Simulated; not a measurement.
# The cost of calculations on C3H3LiO

C3H3LiO has 8 atoms, and is taken here as neutral and with spin multiplicity 1. A run at the r²SCAN-D4/def2-SVP level (80 basis functions) needed 3.6 s, on 2 threads of an Intel Xeon at 2.5 GHz (Skylake/Cascade Lake). Every run below took under ten seconds.

Neighbour distances include: C–O 1.17 Å, C–C 1.27 to 1.31 Å, Li–C 2.26 to 2.29 Å, C–H 1.08 to 1.09 Å. Single points, run with an electronic-structure code. Each run used 2 threads of an Intel Xeon at 2.5 GHz (Skylake/Cascade Lake).

| Method | Basis | Energy (hartree) | HOMO–LUMO gap (eV) | Wall time | Notes |
| --- | --- | --- | --- | --- | --- |
| r²SCAN-D4 | def2-SVP (80 functions) | −198.46466 | 0.04 | 3.6 s | no search from other starts |
| HF | STO-3G (28 functions) | −194.94724 | – | 0.51 s |  |

No ratio is drawn from the two times, since the runs differ in settings.

The r²SCAN-D4/def2-SVP run was launched with `dft run input.yaml --threads 2 --pin off --max-ram 4350MiB --events-out events.jsonl --progress --plain --runs-dir runs`.

Each time is the wall time of a single run on a host shared with other jobs, which makes it rough. The times of the program are those of a development build of December 2026. Unless noted, its times include a search for a lower state from other starts. Results belong to these settings; their convergence is not shown here.
